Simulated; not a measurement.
# CHBFO: results and run times by method

CHBFO (SMILES FB1[CH]O1) has 5 atoms, and is taken here as neutral and with spin multiplicity 2. A run at the CCSD(T)/def2-SVP level (61 basis functions) needed 15 s, on 1 thread of an AMD EPYC (Zen 3). Every run below took under a minute.

Neighbour distances include: C–O 1.47 Å, B–F 1.30 Å, B–O 1.37 Å, B–C 1.44 Å. Single points, run with an electronic-structure code. Settings: unrestricted. Each one ran with 1 thread of an AMD EPYC (Zen 3).

| Method | Basis | Energy (hartree) | Correlation energy (hartree) | Wall time | Notes |
| --- | --- | --- | --- | --- | --- |
| MP2 | def2-TZVPP (138 functions) | −238.23405 | −0.70546 | 7.2 s | 4 frozen orbitals |
| CCSD(T) | def2-SVP (61 functions) | −237.82524 | −0.58768 | 15 s | 4 frozen orbitals |

No ratio is drawn from the two times, since the runs differ in settings.

Another geometry was used too. Neighbour distances include: C–O 1.44 Å, B–F 1.30 Å, B–O 1.40 Å, B–C 1.43 Å. Single point, run with an electronic-structure code. Settings: def2-SVP (61 functions); unrestricted; no search from other starts. r²SCAN-D4 took 6.3 s on 1 thread of an AMD EPYC (Zen 3). Result: energy −238.30475 hartree.

A busy host probably lengthened the run of r²SCAN-D4.

The CCSD(T)/def2-SVP run was launched with `dft run input.yaml --threads 1 --pin off --max-ram 2610MiB --events-out events.jsonl --progress --plain --runs-dir runs`.

Times are wall-clock times, each measured once on a shared host, where other jobs can slow it. The program was a development build of December 2026, and later builds may differ in speed. Unless noted, its times include a search for a lower state from other starts. Results belong to these settings; their convergence is not shown here.
